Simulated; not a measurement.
# TaIn15O24: results and run times by method

The system is a supercell of composition TaIn15O24. A run at the HSE06 level (40 atoms, 1×1×1 shifted k mesh) took 76 s, on 8 threads of an Arm Neoverse V1, building on an earlier run.

Cell: 40 atoms, edges of 8.910 Å, angles of 109.5°, 13.61 Å³ per atom. Single points with forces, computed with an electronic-structure code. Settings: a 1×1×1 shifted k mesh; no spin polarisation. Hardware for each run: 8 threads of an Arm Neoverse V1.

| Method | Basis | Gap (eV) | Largest force (eV/Å) | Wall time | Notes |
| --- | --- | --- | --- | --- | --- |
| PBE | PAW (an earlier set), 550 eV | 0.16 | 0.013 | 8.2 s |  |
| r²SCAN | PAW (an earlier set), 500 eV | 0.16 | 0.102 | 9.0 s |  |
| HSE06 | PAW (an earlier set), 420 eV | 0.51 | 0.148 | 76 s | started from an earlier run; also populations and analysis of states |

No ratio to PBE is drawn for r²SCAN or HSE06, since the runs differ in settings. At one k point in this cell, the results of HSE06 may be off.

The HSE06 run was launched with `dft run input.yaml --threads 8 --pin off --max-ram 18841MiB --backend cpu --events-out ev --progress --plain --runs-dir out`.

Times are wall-clock times, each measured once on a host shared with other jobs, which makes it rough. The program was a development build of December 2026, and later builds may differ in speed. Gaps lie between the cell's highest filled and lowest empty level on the k mesh. The 1×1×1 mesh is coarse, and a denser one would cost more. The results hold for the settings shown, and need not be converged.
